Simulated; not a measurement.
# How long does CCSD(T) take for C3H5BrSi?

C3H5BrSi (SMILES C[SiH]1C=C1Br) has 10 atoms, and is taken here as neutral and with spin multiplicity 1. A run at the CCSD(T)/def2-TZVPP level (253 basis functions) finished in 4.7 min, on 4 threads of an Arm Neoverse V1. Every run below took under five minutes.

Neighbour distances include: C–Br 1.87 Å, Si–C 1.80 to 1.86 Å, C–C 1.33 Å, Si–H 1.48 Å. Single points, run with an electronic-structure code. Each one ran with 4 threads of an Arm Neoverse V1.

| Method | Basis | Energy (hartree) | Correlation energy (hartree) | HOMO–LUMO gap (eV) | Dipole (D) | Wall time | Notes |
| --- | --- | --- | --- | --- | --- | --- | --- |
| BLYP-D4 | def2-TZVPP (253 functions) | −2980.95828 | – | 4.85 | – | 2.9 s |  |
| revPBE-D4 | def2-TZVPP (253 functions) | −2980.68736 | – | 4.88 | – | 2.8 s |  |
| B97M-V | def2-TZVPP (253 functions) | −2980.44638 | – | 5.45 | – | 12 s |  |
| r²SCAN-D4 | def2-TZVPP (253 functions) | −2980.86410 | – | 5.30 | 2.17 | 6.5 s | also forces |
| CAM-B3LYP-D4 | def2-TZVPP (253 functions) | −2981.03984 | – | 9.38 | – | 5.5 s |  |
| HSE06-D4 | def2-TZVPP (253 functions) | −2980.40840 | – | 6.21 | – | 5.5 s |  |
| PBE0-D4 | def2-TZVPP (253 functions) | −2980.41783 | – | 6.99 | – | 4.7 s |  |
| PBE-QIDH | def2-TZVPP (253 functions) | −2979.99539 | – | – | – | 8.5 s | 17 frozen orbitals |
| MP2 | def2-QZVPP (480 functions) | −2979.15806 | −1.23742 | – | – | 34 s | 17 frozen orbitals |
| RPA@PBE | def2-TZVPP (253 functions) | −2979.21634 | −1.41884 | – | – | 7.0 s | 17 frozen orbitals |
| CCSD(T) | def2-TZVPP (253 functions) | −2978.81369 | −0.95648 | – | – | 4.7 min | 17 frozen orbitals |

At the same numerical settings on the same kind of machine, PBE-QIDH/def2-TZVPP took about 3.0 times as long as BLYP-D4/def2-TZVPP, RPA@PBE/def2-TZVPP about 2.5 times and CCSD(T)/def2-TZVPP about 99 times. No ratio to BLYP-D4/def2-TZVPP is drawn for r²SCAN-D4/def2-TZVPP or MP2/def2-QZVPP, since the runs differ in settings.

The CCSD(T)/def2-TZVPP run was launched with `dft run in.yaml --threads 4 --pin off --events-out ev --progress --plain --max-ram 10444MiB`.

Each time is the wall time of a single run on a host shared with other jobs, which makes it rough. The times of the program are those of a development build of December 2026. Unless noted, its times include a search for a lower state from other starts. Results belong to these settings; their convergence is not shown here.
